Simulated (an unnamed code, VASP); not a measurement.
# The cost of calculations on Ge11Si

The system is an interface cell of composition Ge11Si. A run at the HSE06+SOC level (12 atoms, 4×4×1 k mesh) needed 47 s in the unnamed code, on one NVIDIA GB300 GPU and 8 threads of an Arm Neoverse V2.

Cell: 12 atoms, edges of 4.013, 4.013 and 16.842 Å, angles of 90°. Single point with forces, populations and analysis of states, computed with the unnamed code. Settings: plane waves to 420 eV with PAW; a 4×4×1 k mesh; noncollinear spin. HSE06+SOC took 47 s on one NVIDIA GB300 GPU and 8 threads of an Arm Neoverse V2. Result: gap 0.83 eV, largest force 0.010 eV/Å.

The cell is the same as above. Single point with forces and stress, computed with VASP 6.6.1. Settings: plane waves to 410 eV with PAW (Ge_d, Si); a 6×6×1 k mesh; no spin polarisation; PBEsol. Result: gap 0.14 eV, largest force 0.009 eV/Å.

The HSE06+SOC run was launched with `dft run in.yaml --threads 8 --pin off --max-ram 118750MiB --runs-dir r --events-out ev --progress --plain --backend cuda --devices 0,`.

Each time is the wall time of a single run on a host shared with other jobs, which makes it rough. Other jobs may have used the GPU too. The times of the unnamed code are those of a development build of December 2026. With spin, its times can include a search for a lower state. Gaps lie between the cell's highest filled and lowest empty level on the k mesh. Results belong to these settings; their convergence is not shown here.
